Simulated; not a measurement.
# InNH3Cl3 at 2 levels of theory: results, times and hardware

InNH3Cl3 has 8 atoms, and is taken here with a charge of +1 and with spin multiplicity 2. A run at the PBE0/def2-TZVPD level (258 basis functions) took 4.3 min, on 2 threads of an Arm Neoverse V1.

Neighbour distances: In–Cl 2.35 Å, In–N 2.29 Å, N–H 1.02 Å. Single point, computed with an electronic-structure code. Settings: def2-TZVPD (258 functions); unrestricted; core potential. PBE0 took 4.3 min on 2 threads of an Arm Neoverse V1. Result: energy −1626.65241 hartree.

Another geometry was used too. Neighbour distances: In–Cl 2.37 Å, In–N 2.32 Å, N–H 1.03 Å. Single point with forces, computed with an electronic-structure code. Settings: def2-SVP (109 functions); unrestricted; core potential. PBE-D4 took 42 s on 1 thread of an Arm Neoverse V1. Result: energy −1626.01482 hartree.

The PBE0/def2-TZVPD run was launched with `dft run input.yaml --threads 2 --pin off --max-ram 5220MiB --events-out events.jsonl --progress --plain --runs-dir runs`.

Times are wall-clock times, each measured once on a shared host, where other jobs can slow it. The times of the program are those of a development build of December 2026. Unless noted, its times include a search for a lower state from other starts. The results hold for the settings shown, and need not be converged.
